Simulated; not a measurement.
# CoAl15O23: results and run times by method

The system is a supercell of composition CoAl15O23. A run at the HSE06 level (39 atoms, 1×1×1 shifted k mesh) took 15 s, on 8 threads of an AMD EPYC 9R45 (Zen 5), building on an earlier run. Every run below took under a minute.

Cell: 39 atoms, edges of 5.181, 10.361 and 10.361 Å, angles of 55.3°, 8.98 Å³ per atom. Single points with forces, computed with an electronic-structure code. Settings: a 1×1×1 shifted k mesh; no spin polarisation. Each one ran with 8 threads of an AMD EPYC 9R45 (Zen 5).

| Method | Basis | Gap (eV) | Largest force (eV/Å) | Wall time | Notes |
| --- | --- | --- | --- | --- | --- |
| LDA | PAW (an earlier set), 420 eV | 0.98 | 0.539 | 1.6 s |  |
| PBE | PAW (an earlier set), 550 eV | 1.19 | 0.005 | 1.9 s |  |
| r²SCAN | PAW (an earlier set), 500 eV | 1.76 | 0.219 | 2.9 s |  |
| HSE06 | PAW (an earlier set), 420 eV | 3.01 | 0.487 | 15 s | started from an earlier run; also populations and analysis of states |

No ratio to PBE is drawn for r²SCAN or HSE06, since the runs differ in settings. From LDA to HSE06 the gap goes from 0.98 to 3.01 eV. At one k point in this cell, the results of HSE06 may be off.

The HSE06 run was launched with `dft run input.yaml --threads 8 --pin off --max-ram 18841MiB --backend cpu --events-out ev --progress --plain --runs-dir out`.

Each time is the wall time of a single run on a shared host, where other jobs can slow it. The program was a development build of December 2026, and later builds may differ in speed. Gaps lie between the cell's highest filled and lowest empty level on the k mesh. The 1×1×1 mesh is coarse, and a denser one would cost more. Results belong to these settings; their convergence is not shown here.
